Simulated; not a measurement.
# FePt4: results and run times by method

The system is a crystal of composition FePt4. A run at the r²SCAN level (10 atoms, 18×18×2 k mesh) took 12 min, on 4 threads of an Arm Neoverse V1.

Cell: 10 atoms, space group P6_3/mmc, edges of 2.751, 2.751 and 23.053 Å, angles of 90°, 90° and 120°, 15.11 Å³ per atom. Single points with forces, stress and populations, run with an electronic-structure code. Settings: spin-polarised. Hardware for each run: 4 threads of an Arm Neoverse V1.
- PBE (plane waves to 420 eV with PAW; 12×12×1 mesh): 37 s; no gap, pressure 0.0 GPa, largest force 0.015 eV/Å
- r²SCAN (plane waves to 500 eV with PAW; 18×18×2 mesh; also bands on a path, DOS, Bader charges and fields on a grid): 12 min; no gap, pressure −4.3 GPa, largest force 0.056 eV/Å

No cost ratio is given, since the runs differ in settings.

The r²SCAN run was launched with `dft run input.yaml --threads 4 --pin off --max-ram 8192MiB --backend cpu --events-out ev --progress --plain --runs-dir out`.

Times are wall-clock times, each measured once on a shared host, where other jobs can slow it. The times of the program are those of a development build of December 2026. With spin, its times can include a search for a lower state. Some runs may not have reached the lowest state. Results belong to these settings; their convergence is not shown here.
